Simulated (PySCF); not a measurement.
# The cost of calculations on TlN4H8

TlN4H8 has 13 atoms, and is taken here with a charge of −1 and with spin multiplicity 1. A run at the B3LYP level (122 basis functions) took 8.4 s in PySCF, on 2 threads of an Arm Neoverse V1, building on an earlier run.

Neighbour distances: Tl–N 2.23 Å, N–H 1.03 Å. Single points with forces, run with PySCF 2.14.0. Settings: Tl def2-SVP with ECP60, N def2-SVP, H def2-SVP (122 functions); density fitting; started from an earlier run. Each one ran with 2 threads of an Arm Neoverse V1.

| Method | Energy (hartree) | HOMO–LUMO gap (eV) | Wall time |
| --- | --- | --- | --- |
| HF | −393.70260 | 11.99 | 3.6 s |
| B3LYP | −396.19098 | 4.87 | 8.4 s |

No ratio is drawn from the two times, because of a start from an earlier run.

The B3LYP run was launched with `OMP_NUM_THREADS=2 python run.py`.

Times are wall-clock times, each measured once on a host shared with other jobs, which makes it rough. Results belong to these settings; their convergence is not shown here.
